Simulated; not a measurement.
# CHClMgTe: results and run times by method

CHClMgTe (SMILES Cl[C]1=[Te+][MgH-]1) has 5 atoms, and is taken here as neutral and with spin multiplicity 1. A run at the r²SCAN-D4/def2-SVP level (81 basis functions) took 1.4 s, on 2 threads of an Intel Xeon at 2.7 GHz.

Neighbour distances include: Mg–Te 2.67 Å, C–Te 2.06 Å, C–Cl 1.71 Å, Mg–C 2.16 Å. Single points, run with an electronic-structure code. Hardware for each run: 2 threads of an Intel Xeon at 2.7 GHz.

| Method | Basis | Energy (hartree) | Wall time | Notes |
| --- | --- | --- | --- | --- |
| r²SCAN-D4 | def2-SVP (81 functions) | −966.72401 | 1.4 s | no search from other starts; core potential |
| HF | STO-3G (51 functions) | −7236.75118 | 0.57 s |  |

No ratio is drawn from the two times, since the runs differ in settings.

The r²SCAN-D4/def2-SVP run was launched with `dft run input.yaml --threads 2 --pin off --max-ram 4350MiB --events-out events.jsonl --progress --plain --runs-dir runs`.

Times are wall-clock times, each measured once on a shared host, where other jobs can slow it. The times of the program are those of a development build of December 2026. Unless noted, its times include a search for a lower state from other starts. Results belong to these settings; their convergence is not shown here.
